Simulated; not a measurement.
# What HF and r²SCAN cost for CH3OSSi

CH3OSSi (SMILES C=[S+][SiH]=O) has 7 atoms, and is taken here with a charge of +1 and with spin multiplicity 1. A run at the r²SCAN-D4/def2-SVP level (79 basis functions) needed 1.1 s, on 1 thread of an Intel Xeon Platinum 8488C (Sapphire Rapids).

Neighbour distances include: Si–S 2.33 Å, C–S 1.62 Å, Si–O 1.49 Å, Si–H 1.45 Å. Single points, computed with an electronic-structure code. Hardware for each run: 1 thread of an Intel Xeon Platinum 8488C (Sapphire Rapids).

| Method | Basis | Energy (hartree) | Wall time | Notes |
| --- | --- | --- | --- | --- |
| r²SCAN-D4 | def2-SVP (79 functions) | −802.06283 | 1.1 s | no search from other starts |
| HF | STO-3G (31 functions) | −791.47506 | 0.16 s |  |

No cost ratio is given, since the runs differ in settings.

The r²SCAN-D4/def2-SVP run was launched with `dft run input.yaml --threads 1 --pin off --max-ram 2610MiB --events-out events.jsonl --progress --plain --runs-dir runs`.

Each time is the wall time of a single run on a host shared with other jobs, which makes it rough. The times of the program are those of a development build of December 2026. Unless noted, its times include a search for a lower state from other starts. Results belong to these settings; their convergence is not shown here.
